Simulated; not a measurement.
SnSeS at 2 levels of theory: results, times and hardware

The system is a crystal of composition SnSeS. A run at the r²SCAN level (6 atoms, 4×8×4 k mesh) needed 72 s, on 1 thread of an Intel Xeon at 2.5 GHz (Skylake/Cascade Lake).

Cell: 6 atoms, space group P2/m, edges of 6.956, 3.791 and 6.550 Å, angles of 90°, 90.5° and 90°, 28.78 Å³ per atom. Single points with forces and stress, run with an electronic-structure code. Settings: a 4×8×4 k mesh; no spin polarisation. Each one ran with 1 thread of an Intel Xeon at 2.5 GHz (Skylake/Cascade Lake).

Method  Basis        Gap (eV)  Pressure (GPa)  Largest force (eV/Å)  Wall time  Notes
PBE     PAW, 420 eV  0.83      0.0             0.002                 4.8 min    also bands on a path, DOS, Bader charges, populations and fields on a grid
r²SCAN  PAW, 500 eV  1.11      −1.9            0.287                 72 s

No cost ratio is given, since the runs differ in settings.

The r²SCAN run was launched with:
    dft run input.yaml --threads 1 --pin off --max-ram 2560MiB --backend cpu --events-out ev --progress --plain --runs-dir out

Each time is the wall time of a single run on a shared host, where other jobs can slow it. The program was a development build of December 2026, and later builds may differ in speed. Gaps are read on the k mesh, which can miss the band edges. Results belong to these settings; their convergence is not shown here.
